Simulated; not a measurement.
# What HF and r²SCAN cost for AlSiH3O

AlSiH3O has 6 atoms, and is taken here as neutral and with spin multiplicity 1. A run at the r²SCAN-D4/def2-SVP level (65 basis functions) needed 1.1 s, on 2 threads of an Arm Neoverse V1. Every run below took under ten seconds.

Neighbour distances: Al–Si 2.73 Å, Si–O 1.52 Å, Al–O 1.85 Å, Al–H 1.57 to 1.64 Å. Single points, computed with an electronic-structure code. Hardware for each run: 2 threads of an Arm Neoverse V1.
- r²SCAN-D4 (def2-SVP, 65 functions; no search from other starts): 1.1 s; energy −608.62467 hartree
- HF (STO-3G, 26 functions): 0.08 s; energy −600.18098 hartree

No ratio is drawn from the two times, since the runs differ in settings.

The r²SCAN-D4/def2-SVP run was launched with `dft run input.yaml --threads 2 --pin off --max-ram 4350MiB --events-out events.jsonl --progress --plain --runs-dir runs`.

Times are wall-clock times, each measured once on a host shared with other jobs, which makes it rough. The program was a development build of December 2026, and later builds may differ in speed. Unless noted, its times include a search for a lower state from other starts. The results hold for the settings shown, and need not be converged.
